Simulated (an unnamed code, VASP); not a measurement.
TaP: results and run times by method

The system is a crystal of composition TaP. A run at the B3LYP level (2 atoms, 5×5×3 k mesh) finished in 10 s in the unnamed code, on one NVIDIA H100 GPU and 2 threads of an AMD EPYC 7R13 (Zen 3).

Cell: 2 atoms, space group P6/mmm, edges of 2.919, 2.919 and 4.951 Å, angles of 90°, 90° and 120°, 18.26 Å³ per atom. Single points with forces and stress, run with the unnamed code. Settings: plane waves to 420 eV with PAW; no spin polarisation.

Method   k mesh   Gap (eV)  Pressure (GPa)  Wall time  Hardware                                            Notes
PBE      10×10×6  none      −0.3            1.1 s      1 thread, Intel Xeon at 2.3 GHz
B3LYP    5×5×3    none      2.9             10 s       1 × NVIDIA H100 + 2 threads, AMD EPYC 7R13 (Zen 3)
PBE0     5×5×3    none      −3.6            8.8 s      1 × NVIDIA H100 + 2 threads, AMD EPYC 7R13 (Zen 3)  also fields on a grid
PBEsol0  5×5×3    none      −6.9            9.5 s      1 × NVIDIA H100 + 2 threads, AMD EPYC 7R13 (Zen 3)

No ratio to PBE is drawn for B3LYP, PBE0 or PBEsol0, since the runs differ in hardware and settings.

Starting cell: 6 atoms, space group P6/mmm, edges of 5.899, 5.899 and 3.482 Å, angles of 90°, 90° and 120°, 17.49 Å³ per atom. Relaxation of cell and atoms, computed with the unnamed code. Further output: fields on a grid. Settings: plane waves to 500 eV with PAW; a 6×6×10 k mesh; no spin polarisation. r²SCAN took 3.9 min on 1 thread of an Arm Neoverse V2. Result: relaxed volume 15.97 Å³/atom, no gap.

Starting cell: 2 atoms, space group P6/mmm, edges of 2.919, 2.919 and 4.951 Å, angles of 90°, 90° and 120°, 18.26 Å³ per atom. Relaxation of cell and atoms, computed with VASP 6.6.1. Settings: plane waves to 500 eV with PAW (P, Ta_pv); a 5×5×3 k mesh; no spin polarisation; B3LYP with 1 MPI rank on an Intel Xeon Platinum 8559C (Emerald Rapids). Result: relaxed volume 18.68 Å³/atom, no gap.

Each step of the B3LYP (VASP) run was launched with:
    mpirun -np 1 vasp_std > vasp.out

Each time is the wall time of a single run on a shared host, where other jobs can slow it. Other jobs may have used the GPU too. The times of the unnamed code are those of a development build of December 2026. The 5×5×3 mesh is coarse, and a denser one would cost more. Results belong to these settings; their convergence is not shown here.
